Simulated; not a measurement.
# CH4BrClSi at 2 levels of theory: results, times and hardware

CH4BrClSi has 8 atoms, and is taken here with a charge of +1 and with spin multiplicity 2. A run at the PBE0/def2-TZVPD level (219 basis functions) needed 64 s, on 2 threads of an Arm Neoverse V1. Every run below took under five minutes.

Neighbour distances include: Si–Br 2.24 Å, Si–Cl 2.08 Å, Si–C 1.86 Å, Si–H 1.48 Å. Single point, computed with an electronic-structure code. Settings: def2-TZVPD (219 functions); unrestricted. PBE0 took 64 s on 2 threads of an Arm Neoverse V1. Result: energy −3363.50846 hartree.

Another geometry was used too. Neighbour distances include: Si–Br 2.22 Å, Si–Cl 2.05 Å, Si–C 1.85 Å, Si–H 1.48 Å. Single point with forces, run with an electronic-structure code. Settings: def2-SVPD (144 functions); restricted open-shell; no search from other starts. revPBE took 2.0 s on 4 threads of an Intel Xeon Platinum 8488C (Sapphire Rapids). Result: energy −3363.15389 hartree.

The PBE0/def2-TZVPD run was launched with `dft run input.yaml --threads 2 --pin off --max-ram 4350MiB --events-out events.jsonl --progress --plain --runs-dir runs`.

Times are wall-clock times, each measured once on a host shared with other jobs, which makes it rough. The times of the program are those of a development build of December 2026. Unless noted, its times include a search for a lower state from other starts. Results belong to these settings; their convergence is not shown here.
